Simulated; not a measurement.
# Timings for C2H6OS: LDA, CCSD(T) and more

C2H6OS (SMILES CSCO) has 10 atoms, and is taken here as neutral and with spin multiplicity 1. A run at the CCSD(T)/def2-TZVPP level (219 basis functions) took 92 s, on 2 threads of an AMD EPYC 7B13 (Zen 3). Every run below took under five minutes.

Neighbour distances: C–S 1.80 Å, C–O 1.40 Å, O–H 0.96 Å, C–H 1.09 to 1.10 Å. Single points, run with an electronic-structure code. Each one ran with 2 threads of an AMD EPYC 7B13 (Zen 3).

| Method | Basis | Energy (hartree) | Correlation energy (hartree) | HOMO–LUMO gap (eV) | Dipole (D) | Wall time | Notes |
| --- | --- | --- | --- | --- | --- | --- | --- |
| LDA | def2-TZVPP (219 functions) | −550.64266 | – | 5.26 | – | 1.3 s |  |
| BLYP-D4 | def2-TZVPP (219 functions) | −553.26028 | – | 5.25 | – | 2.0 s |  |
| B97M-V | def2-TZVPP (219 functions) | −553.18261 | – | 5.92 | – | 8.0 s |  |
| r²SCAN-D4 | def2-TZVPP (219 functions) | −553.19461 | – | 5.93 | 0.34 | 4.5 s | also forces |
| HF | cc-pVTZ-DK (208 functions) | −552.84749 | – | – | – | 1.4 s |  |
| BHLYP-D4 | def2-TZVPP (219 functions) | −553.22133 | – | 9.49 | – | 3.7 s |  |
| HSE06-D4 | def2-TZVPP (219 functions) | −552.98099 | – | 6.75 | – | 4.0 s |  |
| PBE0-D4 | def2-TZVPP (219 functions) | −552.99710 | – | 7.53 | – | 3.3 s |  |
| B2PLYP | def2-TZVPP (219 functions) | −553.05430 | – | – | – | 5.5 s | 8 frozen orbitals |
| MP2 | def2-QZVPP (421 functions) | −552.53582 | −0.82965 | – | – | 21 s | 8 frozen orbitals |
| RPA@PBE | def2-TZVPP (219 functions) | −552.90536 | −1.26419 | – | – | 4.6 s | 8 frozen orbitals |
| CCSD(T) | def2-TZVPP (219 functions) | −552.53132 | −0.84404 | – | – | 92 s | 8 frozen orbitals |

At the same numerical settings on the same kind of machine, B2PLYP/def2-TZVPP took about 4.2 times as long as LDA/def2-TZVPP, RPA@PBE/def2-TZVPP about 3.5 times and CCSD(T)/def2-TZVPP about 70 times. No ratio to LDA/def2-TZVPP is drawn for r²SCAN-D4/def2-TZVPP or MP2/def2-QZVPP, since the runs differ in settings.

The CCSD(T)/def2-TZVPP run was launched with `dft run in.yaml --threads 2 --pin off --events-out ev --progress --plain --max-ram 4352MiB`.

Times are wall-clock times, each measured once on a host shared with other jobs, which makes it rough. The program was a development build of December 2026, and later builds may differ in speed. Unless noted, its times include a search for a lower state from other starts. The results hold for the settings shown, and need not be converged.
